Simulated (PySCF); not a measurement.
# C5H11OP: results and run times by method

C5H11OP (SMILES COC1CCCP1) has 18 atoms, and is taken here as neutral and with spin multiplicity 1. A TDDFT calculation at the PBE0/def2-SVPD level (235 basis functions) needed 44 s in PySCF, on 1 thread of an Arm Neoverse V1. Every run below took under a minute.

Neighbour distances include: C–P 1.87 to 1.89 Å, C–O 1.40 to 1.41 Å, C–C 1.52 to 1.53 Å, P–H 1.40 Å. TDDFT calculations with polarisability, run with PySCF 2.14.0 (with in-house routines). Settings: density fitting. Each run used 1 thread of an Arm Neoverse V1.

| Method | Basis | Lowest singlet excitation (eV) | HOMO–LUMO gap (eV) | Wall time | Notes |
| --- | --- | --- | --- | --- | --- |
| revPBE | 3-21G (89 functions) | 6.13 | 5.98 | 13 s | 1 singlet and 5 triplets |
| PBE0 | def2-SVPD (235 functions) | 6.17 | 7.33 | 44 s | 6 singlets and 2 triplets |

No cost ratio is given, since the runs differ in settings.

Each time is the wall time of a single run on a host shared with other jobs, which makes it rough. Results belong to these settings; their convergence is not shown here.
